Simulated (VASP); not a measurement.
How long does r²SCAN take for SrSi4?

The system is a periodic cell of composition SrSi4. A run at the r²SCAN level (5 atoms, 9×9×9 k mesh) finished in 4.3 min in VASP, with 1 MPI rank on an Intel Xeon. Every run below took under five minutes.

Cell: 5 atoms, space group P1, edges of 4.401, 4.401 and 6.075 Å, angles of 68.8°, 68.8° and 90°, 20.21 Å³ per atom. Single point with forces and stress, computed with VASP 6.6.1. Settings: plane waves to 400 eV with PAW (Si, Sr_sv); a 4×4×3 k mesh; no spin polarisation. PBE took 21 s with 1 MPI rank on an Intel Xeon. Result: no gap, pressure 0.3 GPa, largest force 1.242 eV/Å.

The forces show that the atoms are well away from equilibrium.

Another cell: 5 atoms, space group I4/mmm, edges of 4.333, 4.333 and 5.981 Å, angles of 68.8°, 68.8° and 90°, 19.29 Å³ per atom. Single point with forces, stress and fields on a grid, computed with VASP 6.6.1. Settings: plane waves to 550 eV with PAW (Si, Sr_sv); a 9×9×9 k mesh; no spin polarisation. r²SCAN took 4.3 min with 1 MPI rank on an Intel Xeon. Result: no gap, pressure 0.5 GPa, largest force 1.167 eV/Å.

The forces show that the atoms are well away from equilibrium. The time of r²SCAN includes a first step with PBE, which took 65 s.

Each step of the r²SCAN run was launched with:
    mpirun -np 1 vasp_std > vasp.out

Each time is the wall time of a single run on a host shared with other jobs, which makes it rough. Results belong to these settings; their convergence is not shown here.
